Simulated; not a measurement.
How long does MP2 take for Zr4O8?

Zr4O8 has 12 atoms, and is taken here as neutral and with spin multiplicity 3, which need not be its ground state. A run at the MP2/def2-SVP level (236 basis functions) took 31 s, on 4 threads of an Arm Neoverse V1, building on an earlier run.

Neighbour distances: Zr–Zr 2.90 to 3.12 Å, Zr–O 1.98 to 2.21 Å. Single points, run with an electronic-structure code. Settings: unrestricted; no search from other starts; core potential; started from an earlier run. Hardware for each run: 4 threads of an Arm Neoverse V1.

Method     Basis                      Energy (hartree)  Correlation energy (hartree)  Wall time  Notes
PBE-D4     def2-TZVP (408 functions)  −790.46464        –                             39 s
revPBE-D4  def2-TZVP (408 functions)  −790.98709        –                             51 s
r²SCAN-D4  def2-TZVP (408 functions)  −790.82584        –                             3.7 min
PBE0-D4    def2-TZVP (408 functions)  −790.29046        –                             1.8 min
PBE-QIDH   def2-TZVP (408 functions)  −789.91529        –                             2.9 min    8 frozen orbitals
MP2        def2-SVP (236 functions)   −787.64603        −2.47194                      31 s       8 frozen orbitals

No ratio to PBE-D4/def2-TZVP is drawn for the higher levels, because of different settings or a start from an earlier run.

The MP2/def2-SVP run was launched with:
    dft run in.yaml --threads 4 --pin off --events-out ev --progress --plain --max-ram 6963MiB

Each time is the wall time of a single run on a shared host, where other jobs can slow it. The program was a development build of December 2026, and later builds may differ in speed. The results hold for the settings shown, and need not be converged.
